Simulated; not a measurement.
# What PBE and CCSD(T) cost for Li6Te2

Li6Te2 has 8 atoms, and is taken here as neutral and with spin multiplicity 1. A run at the CCSD(T)/def2-SVP level (106 basis functions) took 9.0 s, on 4 threads of an Intel Xeon Platinum 8581C (Emerald Rapids), building on an earlier run. Every run below took under ten seconds.

Neighbour distances: Li–Te 2.46 to 2.72 Å, Li–Li 2.82 to 2.87 Å. Single points, computed with an electronic-structure code. Settings: no search from other starts; core potential; started from an earlier run. Each run used 4 threads of an Intel Xeon Platinum 8581C (Emerald Rapids).
- BLYP-D4 (def2-TZVP, 184 functions): 1.6 s; energy −581.28684 hartree, HOMO–LUMO gap 0.55 eV
- PBE-D4 (def2-TZVP, 184 functions; also forces): 1.6 s; energy −581.25510 hartree, HOMO–LUMO gap 0.67 eV, dipole 5.82 D
- r²SCAN-D4 (def2-TZVP, 184 functions): 2.6 s; energy −581.58490 hartree, HOMO–LUMO gap 0.97 eV
- PBE0-D4 (def2-TZVP, 184 functions): 1.9 s; energy −581.32130 hartree, HOMO–LUMO gap 1.54 eV
- ωB97M-V (def2-TZVP, 184 functions): 6.0 s; energy −581.29785 hartree, HOMO–LUMO gap 3.47 eV
- CCSD(T) (def2-SVP, 106 functions; 8 frozen orbitals): 9.0 s; energy −579.23791 hartree, correlation energy −0.34289 hartree

No ratio to PBE-D4/def2-TZVP is drawn for the higher levels, since the runs differ in settings.

The CCSD(T)/def2-SVP run was launched with `dft run in.yaml --threads 4 --pin off --events-out ev --progress --plain --max-ram 3916MiB`.

Times are wall-clock times, each measured once on a host shared with other jobs, which makes it rough. The times of the program are those of a development build of December 2026. The results hold for the settings shown, and need not be converged.
